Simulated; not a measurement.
How long does CCSD(T) take for C2H5BS2?

C2H5BS2 (SMILES SCC1BS1) has 10 atoms, and is taken here as neutral and with spin multiplicity 1. A run at the CCSD(T)/def2-TZVPP level (247 basis functions) took 1.9 min, on 4 threads of an Arm Neoverse V1. Every run below took under five minutes.

Neighbour distances include: C–S 1.81 to 1.88 Å, B–S 1.74 Å, C–C 1.50 Å, B–C 1.53 Å. Single points, run with an electronic-structure code. Each run used 4 threads of an Arm Neoverse V1.

Method      Basis                       Energy (hartree)  Correlation energy (hartree)  HOMO–LUMO gap (eV)  Dipole (D)  Wall time  Notes
LDA         def2-TZVPP (247 functions)  −896.74462        –                             3.28                –           1.9 s
BLYP-D4     def2-TZVPP (247 functions)  −900.46457        –                             3.44                –           2.3 s
B97M-V      def2-TZVPP (247 functions)  −900.32129        –                             4.08                –           11 s
r²SCAN-D4   def2-TZVPP (247 functions)  −900.38952        –                             3.97                0.41        5.5 s      also forces
HSE06-D4    def2-TZVPP (247 functions)  −900.08344        –                             4.78                –           3.6 s
PBE0-D4     def2-TZVPP (247 functions)  −900.10529        –                             5.57                –           3.1 s
r²SCAN0-D4  def2-TZVPP (247 functions)  −900.37206        –                             5.90                –           6.0 s
B2PLYP      def2-TZVPP (247 functions)  −900.15087        –                             –                   –           6.0 s      13 frozen orbitals
MP2         def2-QZVPP (461 functions)  −899.30844        −0.84439                      –                   –           21 s       13 frozen orbitals
RPA@PBE     def2-TZVPP (247 functions)  −899.70355        −1.32197                      –                   –           5.5 s      13 frozen orbitals
CCSD(T)     def2-TZVPP (247 functions)  −899.31543        −0.87825                      –                   –           1.9 min    13 frozen orbitals

With matching settings and hardware, B2PLYP/def2-TZVPP took about 3.2 times as long as LDA/def2-TZVPP, RPA@PBE/def2-TZVPP about 2.9 times and CCSD(T)/def2-TZVPP about 61 times. No ratio to LDA/def2-TZVPP is drawn for r²SCAN-D4/def2-TZVPP or MP2/def2-QZVPP, since the runs differ in settings.

Times are wall-clock times, each measured once on a host shared with other jobs, which makes it rough. The program was a development build of December 2026, and later builds may differ in speed. Unless noted, its times include a search for a lower state from other starts. Results belong to these settings; their convergence is not shown here.
